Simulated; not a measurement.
# Li8F8 at 8 levels of theory: results, times and hardware

Li8F8 has 16 atoms, and is taken here as neutral and with spin multiplicity 1. A run at the RPA@PBE/def2-SVP level (184 basis functions) needed 7.0 s, on 4 threads of an Arm Neoverse V2, building on an earlier run. Every run below took under a minute.

Neighbour distances: Li–F 1.81 to 2.01 Å, Li–Li 2.41 to 2.72 Å. Single points, computed with an electronic-structure code. Settings: no search from other starts. Each one ran with 4 threads of an Arm Neoverse V2.

| Method | Basis | Energy (hartree) | Correlation energy (hartree) | HOMO–LUMO gap (eV) | Wall time | Notes |
| --- | --- | --- | --- | --- | --- | --- |
| PBE-D4 | def2-SVP (184 functions) | −858.44621 | – | 6.44 | 3.1 s | started from an earlier run |
| r²SCAN-D4 | def2-TZVP (360 functions) | −860.01349 | – | 7.80 | 9.5 s | started from an earlier run |
| HF | STO-3G (80 functions) | −844.46012 | – | 15.11 | 0.50 s |  |
| HSE06-D4 | def2-TZVP (360 functions) | −859.40613 | – | 8.60 | 9.5 s | started from an earlier run |
| PBE0-D4 | def2-SVP (184 functions) | −858.48301 | – | 9.04 | 4.2 s | started from an earlier run |
| B2PLYP | def2-TZVP (360 functions) | −859.92987 | – | – | 20 s | 8 frozen orbitals; started from an earlier run |
| MP2 | def2-SVP (184 functions) | −857.22198 | −1.65911 | – | 3.1 s | 8 frozen orbitals; started from an earlier run |
| RPA@PBE | def2-SVP (184 functions) | −857.85017 | −2.38458 | – | 7.0 s | 8 frozen orbitals; started from an earlier run |

No ratio to PBE-D4/def2-SVP is drawn for the higher levels, because of different settings or a start from an earlier run.

The RPA@PBE/def2-SVP run was launched with `dft run in.yaml --threads 4 --pin off --events-out ev --progress --plain --max-ram 4787MiB`.

Each time is the wall time of a single run on a host shared with other jobs, which makes it rough. The times of the program are those of a development build of December 2026. The results hold for the settings shown, and need not be converged.
